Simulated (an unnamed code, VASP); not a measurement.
# Timings for ZrAl24N25: r²SCAN and HSE06

The system is a slab of composition ZrAl24N25. A run at the HSE06 level (50 atoms, 1×1×1 k mesh) finished in 7.8 min in the unnamed code, on 7 threads of an Arm Neoverse V2.

Cell: 50 atoms, edges of 15.569, 15.569 and 15.000 Å, angles of 90°, 90° and 120°. Single points with forces, populations and analysis of states, run with the unnamed code. Settings: a 1×1×1 k mesh; spin-polarised. Each run used 7 threads of an Arm Neoverse V2.

| Method | Basis | Gap (eV) | Largest force (eV/Å) | Net moment (μB) | Wall time |
| --- | --- | --- | --- | --- | --- |
| r²SCAN | PAW, 500 eV | 0.87 | 0.474 | 1.00 | 2.5 min |
| HSE06 | PAW, 420 eV | 1.14 | 0.326 | 1.00 | 7.8 min |

No cost ratio is given, since the runs differ in settings.

The cell is the same as above. Single point with forces, stress, populations and fields on a grid, run with VASP 6.6.1. Settings: plane waves to 580 eV with PAW (Al, N, Zr_sv); a 1×1×1 k mesh; spin-polarised. r²SCAN result: gap 0.87 eV, largest force 0.527 eV/Å, net moment 1.00 μB.

The forces show that the atoms are well away from equilibrium.

The HSE06 run was launched with `dft run in.yaml --threads 7 --pin off --max-ram 13300MiB --runs-dir r --events-out ev --progress --plain`.

Each time is the wall time of a single run on a host shared with other jobs, which makes it rough. The times of the unnamed code are those of a development build of December 2026. With spin, its times can include a search for a lower state. Gaps lie between the cell's highest filled and lowest empty level on the k mesh. The results hold for the settings shown, and need not be converged.
